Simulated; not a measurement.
HfH2: results and run times by method

HfH2 has 3 atoms, and is taken here as neutral and with spin multiplicity 1. A run at the full CI/def2-TZVP level (52 basis functions) needed 13 s, on one NVIDIA H100 GPU and 2 threads of an AMD EPYC 7R13 (Zen 3). Every run below took under ten minutes.

Neighbour distances: Hf–H 1.91 Å. The geometry need not be a minimum. Single points, run with an electronic-structure code. Settings: core potential.

Method          Basis                      Energy (hartree)  Correlation energy (hartree)  Wall time  Hardware                                            Notes
LDA             def2-TZVPP (84 functions)  −48.88870         –                             13 s       1 thread, Arm Neoverse N1                           unrestricted
PBE             def2-TZVPP (84 functions)  −49.06192         –                             36 s       1 thread, Arm Neoverse N1                           unrestricted
r²SCAN          def2-TZVPP (84 functions)  −49.07179         –                             75 s       1 thread, Arm Neoverse N1                           unrestricted
HF              def2-TZVPP (84 functions)  −48.52599         –                             2.8 s      1 thread, Arm Neoverse N1                           unrestricted
B3LYP           def2-TZVPP (84 functions)  −49.08321         –                             10 s       1 thread, Arm Neoverse N1                           unrestricted
PBE0            def2-TZVPP (84 functions)  −49.03732         –                             12 s       1 thread, Arm Neoverse N1                           unrestricted
ωB97M-V         def2-TZVPP (84 functions)  −48.97189         –                             53 s       1 thread, Arm Neoverse N1                           unrestricted
B2PLYP          def2-TZVPP (84 functions)  −48.88542         –                             13 s       1 thread, Arm Neoverse N1                           4 frozen orbitals; unrestricted
RPA@PBE         def2-TZVPP (84 functions)  −48.72412         −0.20995                      44 s       1 thread, Arm Neoverse N1                           4 frozen orbitals; unrestricted
SC-NEVPT2(2,2)  def2-SVP (42 functions)    −48.56541         –                             0.39 s     1 thread, AMD EPYC 9R45 (Zen 5)                     frozen core
CCSD(T)         def2-TZVPP (84 functions)  −48.63344         −0.10745                      28 s       1 thread, Arm Neoverse N1                           4 frozen orbitals; unrestricted
CCSDT(Q)        def2-TZVPP (84 functions)  −48.63501         −0.10903                      5.4 min    1 thread, Arm Neoverse N1                           4 frozen orbitals; unrestricted
CCSDTQ          def2-TZVP (52 functions)   −48.62182         −0.11363                      14 s       1 × NVIDIA H100 + 2 threads, AMD EPYC 7R13 (Zen 3)  4 frozen orbitals
full CI         def2-TZVP (52 functions)   −48.62182         –                             13 s       1 × NVIDIA H100 + 2 threads, AMD EPYC 7R13 (Zen 3)  4 frozen orbitals

No ratio to PBE/def2-TZVPP is drawn for the higher levels, because of different hardware or settings or searches for a lower state. ⟨S²⟩ of the unrestricted determinant reaches 0.85, against 0.00 for a pure spin state. CCSDT(Q)/def2-TZVPP lies 1.57 millihartree below CCSD(T)/def2-TZVPP. The T1 diagnostic reaches 0.097, so coupled cluster is less dependable here than usual.

Another geometry was used too. Neighbour distances: Hf–H 1.91 to 2.30 Å. The geometry need not be a minimum. Single points, run with an electronic-structure code. Settings: unrestricted; core potential. Each one ran with 1 thread of an AMD EPYC 9R45 (Zen 5).

Method  Basis                     Energy (hartree)  Correlation energy (hartree)  Wall time  Notes
PBE     def2-SVP (42 functions)   −49.03188         –                             5.5 s
MP2     def2-TZVP (52 functions)  −48.57589         −0.06600                      0.63 s     4 frozen orbitals

No ratio is drawn from the two times, since the runs differ in settings. ⟨S²⟩ of the unrestricted determinant reaches 0.89, against 0.00 for a pure spin state.

The full CI/def2-TZVP run was launched with:
    dft run in.yaml --threads 2 --pin off --events-out ev --progress --plain --max-ram 24576MiB --backend cuda --devices 0, --max-vram 18GiB

Times are wall-clock times, each measured once on a host shared with other jobs, which makes it rough. Other jobs may have used the GPU too. The times of the program are those of a development build of December 2026. Unless noted, its times include a search for a lower state from other starts. Results belong to these settings; their convergence is not shown here.
